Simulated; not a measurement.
Ga4Bi3As: results and run times by method

The system is a crystal of composition Ga4Bi3As. A run at the r²SCAN level (8 atoms, 8×8×8 k mesh) finished in 1.9 min, on 2 threads of an Arm Neoverse V2. Every run below took under five minutes.

Cell: 8 atoms, space group R3m, edges of 14.516 Å, angles of 17.3°, 29.67 Å³ per atom. Single points with forces, stress and bands on a path, computed with an electronic-structure code. Settings: an 8×8×8 k mesh; no spin polarisation. Hardware for each run: 2 threads of an Arm Neoverse V2.

Method  Basis        Gap (eV)  Pressure (GPa)  Largest force (eV/Å)  Wall time
PBE     PAW, 420 eV  none      2.0             0.046                 53 s
r²SCAN  PAW, 500 eV  none      0.0             0.068                 1.9 min

No ratio is drawn from the two times, since the runs differ in settings.

The r²SCAN run was launched with:
    dft run input.yaml --threads 2 --pin off --max-ram 3686MiB --backend cpu --events-out ev --progress --plain --runs-dir out

Times are wall-clock times, each measured once on a host shared with other jobs, which makes it rough. The times of the program are those of a development build of December 2026. The results hold for the settings shown, and need not be converged.
